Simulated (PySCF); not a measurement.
C8H13FN at 2 levels of theory: results, times and hardware

C8H13FN (SMILES C[NH2+]C.Fc1ccccc1) has 23 atoms, and is taken here with a charge of +1 and with spin multiplicity 1. An NMR calculation at the PBE0/pcSseg-1 level (235 basis functions) finished in 35 s in PySCF, on 1 thread of an AMD EPYC 9R45 (Zen 5).

Neighbour distances include: C–F 1.39 Å, C–N 1.47 to 1.48 Å, C–C 1.38 to 1.39 Å, N–H 1.03 Å. No bond of normal length joins C6H5F and C2H8N, which come within 1.85 Å. NMR calculations, computed with PySCF 2.14.0 (with in-house routines). Settings: density fitting. Each one ran with 1 thread of an AMD EPYC 9R45 (Zen 5).

Method  Basis                     Mean C shielding (ppm)  Mean H shielding (ppm)  HOMO–LUMO gap (eV)  Wall time  Notes
B97-D   cc-pVDZ (205 functions)   91.7                    26.72                   4.99                26 s       continuum solvent, acetonitrile
PBE0    pcSseg-1 (235 functions)  74.4                    26.36                   6.24                35 s       also field gradients

No cost ratio is given, since the runs differ in settings.

Times are wall-clock times, each measured once on a host shared with other jobs, which makes it rough. Results belong to these settings; their convergence is not shown here.
